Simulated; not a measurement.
B47SiN48 at 2 levels of theory: results, times and hardware

The system is a supercell of composition B47SiN48. A run at the HSE06 level (96 atoms, 1×1×1 shifted k mesh) needed 20 s, on one NVIDIA GB200 GPU and 8 threads of an Arm Neoverse V2. Every run below took under a minute.

Cell: 96 atoms, edges of 7.623, 8.802 and 8.407 Å, angles of 90°, 5.88 Å³ per atom. Single point with forces, populations and analysis of states, run with an electronic-structure code. Settings: plane waves to 420 eV with PAW; a 1×1×1 shifted k mesh; spin-polarised; symmetry off. HSE06 took 20 s on one NVIDIA GB200 GPU and 8 threads of an Arm Neoverse V2. Result: gap 1.78 eV, largest force 0.550 eV/Å, net moment 1.00 μB.

The forces show that the atoms are well away from equilibrium.

Starting cell: 96 atoms, edges of 7.623, 8.802 and 8.407 Å, angles of 90°, 5.88 Å³ per atom. Its atoms' positions may differ from those above. Relaxation of the atoms, run with an electronic-structure code. Further output: populations. Settings: plane waves to 420 eV with PAW; a 1×1×1 shifted k mesh; spin-polarised; symmetry off. PBEsol took 9.6 s on one NVIDIA GB200 GPU and 8 threads of an Arm Neoverse V2. Result: gap 0.71 eV, net moment 1.00 μB.

The HSE06 run was launched with:
    dft run in.yaml --threads 8 --pin off --max-ram 118750MiB --runs-dir r --events-out ev --progress --plain --backend cuda --devices 0, --max-vram 170GiB

Each time is the wall time of a single run on a host shared with other jobs, which makes it rough. Other jobs may have used the GPU too. The program was a development build of December 2026, and later builds may differ in speed. With spin, its times can include a search for a lower state. Gaps lie between the cell's highest filled and lowest empty level on the k mesh. The 1×1×1 mesh is coarse, and a denser one would cost more. Some runs may not have reached the lowest state. The results hold for the settings shown, and need not be converged.
